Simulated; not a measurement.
The cost of calculations on C4H11BClP

C4H11BClP (SMILES CC1CC[B-]1([PH3+])Cl) has 18 atoms, and is taken here as neutral and with spin multiplicity 1. A run at the CCSD(T)/def2-SVP level (161 basis functions) needed 31 s, on 4 threads of an Intel Xeon Platinum 8259CL (Cascade Lake).

Neighbour distances include: B–Cl 1.87 Å, B–P 1.98 Å, C–C 1.53 to 1.56 Å, B–C 1.63 to 1.64 Å. Single points, run with an electronic-structure code. Hardware for each run: 4 threads of an Intel Xeon Platinum 8259CL (Cascade Lake).

Method   Basis                       Energy (hartree)  Correlation energy (hartree)  Wall time  Notes
MP2      def2-TZVPP (393 functions)  −984.04909        −1.16765                      14 s       15 frozen orbitals
CCSD(T)  def2-SVP (161 functions)    −983.46758        −1.05254                      31 s       15 frozen orbitals

No ratio is drawn from the two times, since the runs differ in settings.

Another geometry was used too. Neighbour distances include: B–Cl 1.86 Å, B–P 1.95 Å, C–C 1.52 to 1.55 Å, B–C 1.62 to 1.63 Å. Single point, computed with an electronic-structure code. Settings: def2-SVP (161 functions); no search from other starts. r²SCAN-D4 took 2.4 s on 4 threads of an Intel Xeon Platinum 8259CL (Cascade Lake). Result: energy −984.90051 hartree.

The CCSD(T)/def2-SVP run was launched with:
    dft run input.yaml --threads 4 --pin off --max-ram 7830MiB --events-out events.jsonl --progress --plain --runs-dir runs

Times are wall-clock times, each measured once on a host shared with other jobs, which makes it rough. The times of the program are those of a development build of December 2026. Unless noted, its times include a search for a lower state from other starts. The results hold for the settings shown, and need not be converged.
